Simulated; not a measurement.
# AlH3O2 at 12 levels of theory: results, times and hardware

AlH3O2 has 6 atoms, and is taken here as neutral and with spin multiplicity 1. A run at the CCSD(T)/def2-TZVPP level (146 basis functions) finished in 15 s, on 2 threads of an Intel Xeon Platinum 8259CL (Cascade Lake).

Neighbour distances: Al–O 1.76 to 2.19 Å, O–H 0.96 to 0.97 Å. Single points, computed with an electronic-structure code. Each one ran with 2 threads of an Intel Xeon Platinum 8259CL (Cascade Lake).

| Method | Basis | Energy (hartree) | Correlation energy (hartree) | HOMO–LUMO gap (eV) | Wall time | Notes |
| --- | --- | --- | --- | --- | --- | --- |
| BLYP-D4 | def2-TZVPP (146 functions) | −394.80204 | – | – | 2.0 s |  |
| PBE-D4 | def2-TZVPP (146 functions) | −394.51773 | – | – | 1.8 s |  |
| B97M-V | def2-TZVPP (146 functions) | −394.70220 | – | – | 5.5 s |  |
| r²SCAN-D4 | def2-TZVPP (146 functions) | −394.70561 | – | – | 3.0 s |  |
| HF | STO-3G (22 functions) | −388.39248 | – | – | 0.15 s |  |
| B3LYP-D4 | def2-TZVPP (146 functions) | −394.84368 | – | – | 2.6 s |  |
| PBE0-D4 | def2-TZVPP (146 functions) | −394.53558 | – | 5.03 | 1.9 s |  |
| ωB97M-V | def2-TZVPP (146 functions) | −394.75034 | – | – | 6.5 s |  |
| B2PLYP | def2-TZVPP (146 functions) | −394.59984 | – | – | 3.7 s | 7 frozen orbitals |
| MP2 | def2-QZVPP (274 functions) | −394.14717 | −0.61750 | – | 11 s | 7 frozen orbitals |
| RPA@PBE | def2-TZVPP (146 functions) | −394.37716 | −0.89731 | – | 3.5 s | 7 frozen orbitals |
| CCSD(T) | def2-TZVPP (146 functions) | −394.12215 | −0.60693 | – | 15 s | 7 frozen orbitals |

With matching settings and hardware, B2PLYP/def2-TZVPP took about 2.1 times as long as PBE-D4/def2-TZVPP, RPA@PBE/def2-TZVPP about 2.0 times and CCSD(T)/def2-TZVPP about 8.6 times. No ratio to PBE-D4/def2-TZVPP is drawn for MP2/def2-QZVPP, since the runs differ in settings.

The CCSD(T)/def2-TZVPP run was launched with `dft run in.yaml --threads 2 --pin off --events-out ev --progress --plain --max-ram 4352MiB`.

Each time is the wall time of a single run on a host shared with other jobs, which makes it rough. The program was a development build of December 2026, and later builds may differ in speed. Unless noted, its times include a search for a lower state from other starts. The results hold for the settings shown, and need not be converged.
